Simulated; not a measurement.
How long does CCSD(T) take for C4H9GaO2?

C4H9GaO2 has 16 atoms, and is taken here as neutral and with spin multiplicity 1. A run at the CCSD(T)/def2-TZVPP level (360 basis functions) finished in 16 s, on one NVIDIA H100 GPU and 4 threads of an AMD EPYC 7R13 (Zen 3). Every run below took under a minute.

Neighbour distances: Ga–O 2.04 Å, Ga–C 1.96 to 2.45 Å, C–O 1.17 to 1.22 Å, C–H 1.09 to 1.11 Å. The geometry comes from a search for a transition state. Single points, run with an electronic-structure code.

Method     Basis                       Energy (hartree)  Correlation energy (hartree)  HOMO–LUMO gap (eV)  Wall time  Hardware                                            Notes
LDA        def2-TZVPP (360 functions)  −2227.70600       –                             –                   3.8 s      1 × NVIDIA H100 + 4 threads, AMD EPYC 7R13 (Zen 3)
PBE-D4     def2-TZVPP (360 functions)  −2232.63444       –                             –                   4.6 s      1 × NVIDIA H100 + 4 threads, AMD EPYC 7R13 (Zen 3)
B97M-V     def2-TZVPP (360 functions)  −2232.87305       –                             –                   7.0 s      1 × NVIDIA H100 + 4 threads, AMD EPYC 7R13 (Zen 3)
r²SCAN-D4  def2-TZVPP (360 functions)  −2233.11337       –                             –                   6.5 s      1 × NVIDIA H100 + 4 threads, AMD EPYC 7R13 (Zen 3)
HF         STO-3G (57 functions)       −2203.38021       –                             –                   0.40 s     4 threads, AMD EPYC 7R13 (Zen 3)
B3LYP-D4   def2-TZVPP (360 functions)  −2233.35943       –                             –                   6.0 s      1 × NVIDIA H100 + 4 threads, AMD EPYC 7R13 (Zen 3)
PBE0-D4    def2-TZVPP (360 functions)  −2232.68474       –                             7.32                5.5 s      1 × NVIDIA H100 + 4 threads, AMD EPYC 7R13 (Zen 3)
ωB97M-V    def2-TZVPP (360 functions)  −2233.04898       –                             –                   4.5 s      1 × NVIDIA H100 + 4 threads, AMD EPYC 7R13 (Zen 3)
B2PLYP     def2-TZVPP (360 functions)  −2232.67300       –                             –                   6.0 s      1 × NVIDIA H100 + 4 threads, AMD EPYC 7R13 (Zen 3)  15 frozen orbitals
MP2        def2-QZVPP (701 functions)  −2231.58477       −1.73063                      –                   10 s       1 × NVIDIA H100 + 4 threads, AMD EPYC 7R13 (Zen 3)  15 frozen orbitals
RPA@PBE    def2-TZVPP (360 functions)  −2231.91672       −2.21612                      –                   7.5 s      1 × NVIDIA H100 + 4 threads, AMD EPYC 7R13 (Zen 3)  15 frozen orbitals
CCSD(T)    def2-TZVPP (360 functions)  −2231.29329       −1.49285                      –                   16 s       1 × NVIDIA H100 + 4 threads, AMD EPYC 7R13 (Zen 3)  15 frozen orbitals

No ratio to PBE-D4/def2-TZVPP is drawn for the higher levels, because of different settings or a GPU on a shared host.

The CCSD(T)/def2-TZVPP run was launched with:
    dft run in.yaml --threads 4 --pin off --events-out ev --progress --plain --max-ram 66560MiB --backend cuda --devices 0, --max-vram 37GiB

Times are wall-clock times, each measured once on a shared host, where other jobs can slow it. Other jobs may have used the GPU too. The program was a development build of December 2026, and later builds may differ in speed. Unless noted, its times include a search for a lower state from other starts. The results hold for the settings shown, and need not be converged.
